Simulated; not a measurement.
# The cost of calculations on HfAl31As32

The system is a supercell of composition HfAl31As32 with a charge of +1 per cell. A run at the HSE06 level (64 atoms, 1×1×1 shifted k mesh) took 39 s, on one NVIDIA GB300 GPU and 8 threads of an Arm Neoverse V2.

Cell: 64 atoms, edges of 11.348 Å, angles of 90°, 22.83 Å³ per atom. Single point with forces, populations and analysis of states, run with an electronic-structure code. Settings: plane waves to 420 eV with PAW; a 1×1×1 shifted k mesh; no spin polarisation; symmetry off. HSE06 took 39 s on one NVIDIA GB300 GPU and 8 threads of an Arm Neoverse V2. Result: gap 2.49 eV, largest force 0.211 eV/Å.

Starting cell: 64 atoms, edges of 11.348 Å, angles of 90°, 22.83 Å³ per atom. Its atoms' positions may differ from those above. Relaxation of the atoms, run with an electronic-structure code. Further output: populations. Settings: plane waves to 420 eV with PAW; a 1×1×1 shifted k mesh; no spin polarisation; symmetry off. PBEsol took 6.1 s on one NVIDIA GB300 GPU and 8 threads of an Arm Neoverse V2. Result: gap 1.68 eV.

The HSE06 run was launched with `dft run in.yaml --threads 8 --pin off --max-ram 118750MiB --runs-dir r --events-out ev --progress --plain --backend cuda --devices 0,`.

Times are wall-clock times, each measured once on a shared host, where other jobs can slow it. Other jobs may have used the GPU too. The times of the program are those of a development build of December 2026. Gaps lie between the cell's highest filled and lowest empty level on the k mesh. The results hold for the settings shown, and need not be converged.
